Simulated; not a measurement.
Timings for C5H3BrN2O: r²SCAN, CCSD(T) and more

C5H3BrN2O (SMILES O=Cc1nccnc1Br) has 12 atoms, and is taken here as neutral and with spin multiplicity 1. A run at the CCSD(T)/def2-SVP level (159 basis functions) finished in 5.7 min, on 2 threads of an AMD EPYC (Zen 3). Every run below took under ten minutes.

Neighbour distances include: C–Br 1.89 Å, C–O 1.21 Å, C–N 1.32 to 1.34 Å, C–C 1.40 to 1.50 Å. Single points, run with an electronic-structure code. Each one ran with 2 threads of an AMD EPYC (Zen 3).

Method   Basis                       Energy (hartree)  Correlation energy (hartree)  Wall time  Notes
MP2      def2-TZVPP (338 functions)  −2949.03282       −1.66698                      74 s       17 frozen orbitals
CCSD(T)  def2-SVP (159 functions)    −2948.06811       −1.44654                      5.7 min    17 frozen orbitals

No ratio is drawn from the two times, since the runs differ in settings.

Another geometry was used too. Neighbour distances include: C–Br 1.88 Å, C–O 1.20 Å, C–N 1.32 to 1.33 Å, C–C 1.39 to 1.48 Å. Single point, run with an electronic-structure code. Settings: def2-SVP (159 functions); no search from other starts. r²SCAN-D4 took 9.9 s on 2 threads of an AMD EPYC (Zen 3). Result: energy −2950.38810 hartree, HOMO–LUMO gap 2.67 eV.

The CCSD(T)/def2-SVP run was launched with:
    dft run input.yaml --threads 2 --pin off --max-ram 5220MiB --events-out events.jsonl --progress --plain --runs-dir runs

Times are wall-clock times, each measured once on a shared host, where other jobs can slow it. The program was a development build of December 2026, and later builds may differ in speed. Unless noted, its times include a search for a lower state from other starts. The results hold for the settings shown, and need not be converged.
